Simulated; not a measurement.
# C2H8AlGa: results and run times by method

C2H8AlGa (SMILES C[CH2][AlH2-][GaH+]) has 12 atoms, and is taken here as neutral and with spin multiplicity 1. A run at the r²SCAN-D4/def2-SVP level (118 basis functions) finished in 2.2 s, on 2 threads of an Intel Xeon Platinum 8375C (Ice Lake). Every run below took under ten seconds.

Neighbour distances include: Ga–Al 2.70 Å, Al–C 2.01 Å, C–C 1.54 Å, Ga–H 1.82 Å. Single points, computed with an electronic-structure code. Hardware for each run: 2 threads of an Intel Xeon Platinum 8375C (Ice Lake).
- r²SCAN-D4 (def2-SVP, 118 functions; no search from other starts): 2.2 s; energy −2247.78083 hartree, HOMO–LUMO gap 3.08 eV
- HF (STO-3G, 45 functions): 1.4 s; energy −2219.25278 hartree

No ratio is drawn from the two times, since the runs differ in settings.

The r²SCAN-D4/def2-SVP run was launched with `dft run input.yaml --threads 2 --pin off --max-ram 4350MiB --events-out events.jsonl --progress --plain --runs-dir runs`.

Each time is the wall time of a single run on a shared host, where other jobs can slow it. The program was a development build of December 2026, and later builds may differ in speed. Unless noted, its times include a search for a lower state from other starts. Results belong to these settings; their convergence is not shown here.
